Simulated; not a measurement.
# The cost of calculations on C2H4BK

C2H4BK (SMILES BC=[CH][K]) has 8 atoms, and is taken here as neutral and with spin multiplicity 1. A run at the r²SCAN-D4/def2-SVP level (86 basis functions) finished in 0.82 s, on 2 threads of an Intel Xeon 6975P-C (Granite Rapids). Every run below took under ten seconds.

Neighbour distances include: K–C 2.64 Å, C–C 1.35 Å, B–C 1.53 Å, C–H 1.09 to 1.10 Å. Single points, run with an electronic-structure code. Each one ran with 2 threads of an Intel Xeon 6975P-C (Granite Rapids).
- r²SCAN-D4 (def2-SVP, 86 functions; no search from other starts): 0.82 s; energy −703.04500 hartree
- HF (STO-3G, 32 functions): 0.10 s; energy −694.48815 hartree

No ratio is drawn from the two times, since the runs differ in settings.

The r²SCAN-D4/def2-SVP run was launched with `dft run input.yaml --threads 2 --pin off --max-ram 4350MiB --events-out events.jsonl --progress --plain --runs-dir runs`.

Each time is the wall time of a single run on a shared host, where other jobs can slow it. The program was a development build of December 2026, and later builds may differ in speed. Unless noted, its times include a search for a lower state from other starts. The results hold for the settings shown, and need not be converged.
